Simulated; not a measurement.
AlGeN: results and run times by method

AlGeN has 3 atoms, and is taken here as neutral and with spin multiplicity 1. A run at the RPA@PBE/cc-pVDZ level (59 basis functions) took 29 s, on 1 thread of an Arm Neoverse N1. Every run below took under five minutes.

Neighbour distances: Al–Ge 2.64 Å, Ge–N 1.79 Å. Single points, run with an electronic-structure code. Settings: unrestricted. Each one ran with 1 thread of an Arm Neoverse N1.

Method     Basis                   Energy (hartree)  Correlation energy (hartree)  Dipole (D)  Wall time  Notes
PBE        cc-pVDZ (59 functions)  −2373.54692       –                             –           20 s
B97M-V     cc-pVDZ (59 functions)  −2373.57783       –                             –           75 s
r²SCAN     cc-pVDZ (59 functions)  −2373.97241       –                             5.22        28 s       also forces
HF         cc-pVDZ (59 functions)  −2371.62707       –                             –           16 s
B3LYP      cc-pVDZ (59 functions)  −2374.10749       –                             –           14 s
CAM-B3LYP  cc-pVDZ (59 functions)  −2374.12575       –                             –           39 s
ωB97M-V    cc-pVDZ (59 functions)  −2373.89403       –                             6.12        79 s       also forces
B2PLYP     cc-pVDZ (59 functions)  −2373.44925       –                             –           64 s       20 frozen orbitals
MP2        6-31G (51 functions)    −2371.55862       −0.27930                      –           21 s       15 frozen orbitals
RPA@PBE    cc-pVDZ (59 functions)  −2372.04330       −0.54646                      –           29 s       20 frozen orbitals

No ratio to PBE/cc-pVDZ is drawn for the higher levels, because of different settings or searches for a lower state. ⟨S²⟩ of the unrestricted determinant reaches 1.74, against 0.00 for a pure spin state.

The RPA@PBE/cc-pVDZ run was launched with:
    dft run in.yaml --threads 1 --pin off --events-out ev --progress --plain --max-ram 2393MiB

Times are wall-clock times, each measured once on a shared host, where other jobs can slow it. The program was a development build of December 2026, and later builds may differ in speed. Unless noted, its times include a search for a lower state from other starts. The results hold for the settings shown, and need not be converged.
